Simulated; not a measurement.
What BLYP and CCSD(T) cost for C7Ge

C7Ge has 8 atoms, and is taken here with a charge of +1 and with spin multiplicity 2. A run at the CCSD(T)/def2-SVP level (130 basis functions) finished in 76 s, on 4 threads of an Arm Neoverse V2, building on an earlier run. Every run below took under five minutes.

Neighbour distances: Ge–C 1.87 Å, C–C 1.29 to 1.53 Å. Single points, run with an electronic-structure code. Settings: unrestricted; no search from other starts; started from an earlier run. Hardware for each run: 4 threads of an Arm Neoverse V2.

Method     Basis                      Energy (hartree)  Correlation energy (hartree)  Wall time  Notes
BLYP-D4    def2-TZVP (265 functions)  −2343.19296       –                             6.0 s
revPBE-D4  def2-TZVP (265 functions)  −2342.98973       –                             6.5 s
r²SCAN-D4  def2-TZVP (265 functions)  −2343.00147       –                             26 s
PBE0-D4    def2-TZVP (265 functions)  −2342.57300       –                             20 s
B2PLYP     def2-TZVP (265 functions)  −2342.56437       –                             15 s       16 frozen orbitals
MP2        def2-TZVP (265 functions)  −2341.02338       −1.12746                      12 s       16 frozen orbitals
CCSD(T)    def2-SVP (130 functions)   −2340.40226       −1.07647                      76 s       16 frozen orbitals

No ratio to BLYP-D4/def2-TZVP is drawn for the higher levels, because of different settings or a start from an earlier run. ⟨S²⟩ of the unrestricted determinant reaches 1.66, against 0.75 for a pure spin state. The T1 diagnostic reaches 0.047, so coupled cluster is less dependable here than usual.

The CCSD(T)/def2-SVP run was launched with:
    dft run in.yaml --threads 4 --pin off --events-out ev --progress --plain --max-ram 4787MiB

Each time is the wall time of a single run on a shared host, where other jobs can slow it. The program was a development build of December 2026, and later builds may differ in speed. The results hold for the settings shown, and need not be converged.
